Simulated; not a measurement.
# What PBE and HSE06 cost for K2PdBr3Cl

The system is a crystal of composition K2PdBr3Cl. A run at the HSE06 level (7 atoms, 4×2×2 k mesh) took 1.7 min, on 4 threads of an Arm Neoverse V1. Every run below took under five minutes.

Cell: 7 atoms, space group Amm2, edges of 4.244, 7.352 and 7.352 Å, angles of 87.2°, 90° and 90°, 32.73 Å³ per atom. Single points with forces, stress and bands on a path, computed with an electronic-structure code. Settings: no spin polarisation. Each run used 4 threads of an Arm Neoverse V1.

| Method | Basis | k mesh | Gap (eV) | Pressure (GPa) | Largest force (eV/Å) | Wall time | Notes |
| --- | --- | --- | --- | --- | --- | --- | --- |
| PBE | PAW, 420 eV | 6×4×4 | 1.19 | 0.8 | 0.091 | 20 s |  |
| r²SCAN | PAW, 500 eV | 6×4×4 | 1.46 | 0.0 | 0.004 | 18 s |  |
| HSE06 | PAW, 420 eV | 4×2×2 | 2.60 | 0.2 | 0.144 | 1.7 min | also fields on a grid |
| PBE0 | PAW, 420 eV | 4×2×2 | 3.34 | 0.2 | 0.142 | 1.8 min |  |

No ratio to PBE is drawn for r²SCAN, HSE06 or PBE0, since the runs differ in settings.

Starting cell: 7 atoms, space group Amm2, edges of 4.373, 7.447 and 7.447 Å, angles of 87.3°, 90° and 90°, 34.60 Å³ per atom. Relaxation of cell and atoms, run with an electronic-structure code. Settings: plane waves to 500 eV with PAW; a 6×4×4 k mesh; no spin polarisation. r²SCAN took 89 s on 4 threads of an Arm Neoverse V1. Result: relaxed volume 32.73 Å³/atom, gap 1.46 eV.

The HSE06 run was launched with `dft run input.yaml --threads 4 --pin off --max-ram 5529MiB --backend cpu --events-out ev --progress --plain --runs-dir out`.

Each time is the wall time of a single run on a shared host, where other jobs can slow it. The times of the program are those of a development build of December 2026. Gaps are read on the k mesh, which can miss the band edges. The results hold for the settings shown, and need not be converged.
